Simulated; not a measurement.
# Timings for C9H21Ga: LDA, CCSD(T) and more

C9H21Ga (SMILES C[CH](C)[Ga]([CH](C)C)[CH](C)C) has 31 atoms, and is taken here as neutral and with spin multiplicity 1. A run at the CCSD(T)/def2-TZVPP level (621 basis functions) took 83 s, on one NVIDIA H100 GPU and 11 threads of an AMD EPYC 7R13 (Zen 3). Every run below took under five minutes.

Neighbour distances: Ga–C 2.00 Å, C–C 1.52 to 1.53 Å, C–H 1.09 to 1.10 Å. Single points, run with an electronic-structure code. Hardware for each run: one NVIDIA H100 GPU and 11 threads of an AMD EPYC 7R13 (Zen 3).

| Method | Basis | Energy (hartree) | Correlation energy (hartree) | HOMO–LUMO gap (eV) | Dipole (D) | Wall time | Notes |
| --- | --- | --- | --- | --- | --- | --- | --- |
| LDA | def2-TZVPP (621 functions) | −2274.15005 | – | 3.57 | – | 8.5 s |  |
| BLYP-D4 | def2-TZVPP (621 functions) | −2280.47555 | – | 3.74 | – | 11 s |  |
| B97M-V | def2-TZVPP (621 functions) | −2280.22352 | – | 4.06 | – | 6.5 s |  |
| r²SCAN-D4 | def2-TZVPP (621 functions) | −2280.34928 | – | 4.20 | 0.26 | 10 s | also forces |
| HSE06-D4 | def2-TZVPP (621 functions) | −2279.88068 | – | 4.99 | – | 5.5 s |  |
| PBE0-D4 | def2-TZVPP (621 functions) | −2279.90613 | – | 5.76 | – | 4.1 s |  |
| r²SCAN0-D4 | def2-TZVPP (621 functions) | −2280.30029 | – | 5.99 | – | 4.0 s |  |
| PBE-QIDH | def2-TZVPP (621 functions) | −2279.50510 | – | – | – | 7.5 s | 18 frozen orbitals |
| MP2 | def2-QZVPP (1232 functions) | −2278.63513 | −2.18354 | – | – | 14 s | 18 frozen orbitals |
| RPA@PBE | def2-TZVPP (621 functions) | −2279.34458 | −3.06137 | – | – | 8.5 s | 18 frozen orbitals |
| CCSD(T) | def2-TZVPP (621 functions) | −2278.40787 | −2.01246 | – | – | 83 s | 18 frozen orbitals |

No ratio to LDA/def2-TZVPP is drawn for the higher levels, because of different settings or a GPU on a shared host.

The CCSD(T)/def2-TZVPP run was launched with `dft run in.yaml --threads 11 --pin off --events-out ev --progress --plain --max-ram 174080MiB --backend cuda --devices 0, --max-vram 75GiB`.

Each time is the wall time of a single run on a host shared with other jobs, which makes it rough. The times of the program are those of a development build of December 2026. Unless noted, its times include a search for a lower state from other starts. The results hold for the settings shown, and need not be converged.
